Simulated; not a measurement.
# C3H2FMg at 2 levels of theory: results, times and hardware

C3H2FMg has 7 atoms, and is taken here with a charge of +1 and with spin multiplicity 1. A run at the r²SCAN-D4/def2-SVP level (84 basis functions) finished in 2.5 s, on 1 thread of an Arm Neoverse V2. Every run below took under ten seconds.

Neighbour distances: Mg–C 2.17 Å, C–F 1.26 Å, C–C 1.21 to 1.40 Å, C–H 1.10 Å. Single points, run with an electronic-structure code. Each one ran with 1 thread of an Arm Neoverse V2.

| Method | Basis | Energy (hartree) | Wall time | Notes |
| --- | --- | --- | --- | --- |
| r²SCAN-D4 | def2-SVP (84 functions) | −414.68422 | 2.5 s | no search from other starts |
| HF | STO-3G (31 functions) | −408.26574 | 0.14 s |  |

No ratio is drawn from the two times, since the runs differ in settings.

The r²SCAN-D4/def2-SVP run was launched with `dft run input.yaml --threads 1 --pin off --max-ram 2610MiB --events-out events.jsonl --progress --plain --runs-dir runs`.

Each time is the wall time of a single run on a shared host, where other jobs can slow it. The times of the program are those of a development build of December 2026. Unless noted, its times include a search for a lower state from other starts. Results belong to these settings; their convergence is not shown here.
